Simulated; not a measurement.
# How long does CCSD(T) take for SiH6SO?

SiH6SO has 9 atoms, and is taken here as neutral and with spin multiplicity 1. A run at the CCSD(T)/def2-TZVPP level (199 basis functions) finished in 51 s, on 2 threads of an Arm Neoverse V2. Every run below took under a minute.

Neighbour distances include: Si–S 2.51 Å, Si–O 1.85 Å, S–H 1.34 Å, Si–H 1.48 to 1.51 Å. The geometry comes from a search for a transition state. Single points, run with an electronic-structure code. Each run used 2 threads of an Arm Neoverse V2.

| Method | Basis | Energy (hartree) | Correlation energy (hartree) | HOMO–LUMO gap (eV) | Wall time | Notes |
| --- | --- | --- | --- | --- | --- | --- |
| BLYP-D4 | def2-TZVPP (199 functions) | −766.53857 | – | – | 2.1 s |  |
| PBE-D4 | def2-TZVPP (199 functions) | −766.15208 | – | – | 2.1 s |  |
| B97M-V | def2-TZVPP (199 functions) | −766.35303 | – | – | 9.0 s |  |
| r²SCAN-D4 | def2-TZVPP (199 functions) | −766.46424 | – | – | 4.1 s |  |
| HF | STO-3G (29 functions) | −755.99704 | – | – | 0.10 s |  |
| B3LYP-D4 | def2-TZVPP (199 functions) | −766.61031 | – | – | 2.6 s |  |
| PBE0-D4 | def2-TZVPP (199 functions) | −766.21397 | – | 6.42 | 2.9 s |  |
| ωB97M-V | def2-TZVPP (199 functions) | −766.46960 | – | – | 9.0 s |  |
| PBE-QIDH | def2-TZVPP (199 functions) | −766.02916 | – | – | 4.9 s | 11 frozen orbitals |
| MP2 | def2-QZVPP (377 functions) | −765.50894 | −0.64271 | – | 16 s | 11 frozen orbitals |
| RPA@PBE | def2-TZVPP (199 functions) | −765.80961 | −1.01476 | – | 4.4 s | 11 frozen orbitals |
| CCSD(T) | def2-TZVPP (199 functions) | −765.50289 | −0.66104 | – | 51 s | 11 frozen orbitals |

At the same numerical settings on the same kind of machine, PBE-QIDH/def2-TZVPP took about 2.4 times as long as PBE-D4/def2-TZVPP, RPA@PBE/def2-TZVPP about 2.1 times and CCSD(T)/def2-TZVPP about 25 times. No ratio to PBE-D4/def2-TZVPP is drawn for MP2/def2-QZVPP, since the runs differ in settings.

The CCSD(T)/def2-TZVPP run was launched with `dft run in.yaml --threads 2 --pin off --events-out ev --progress --plain --max-ram 4352MiB`.

Each time is the wall time of a single run on a host shared with other jobs, which makes it rough. The times of the program are those of a development build of December 2026. Unless noted, its times include a search for a lower state from other starts. Results belong to these settings; their convergence is not shown here.
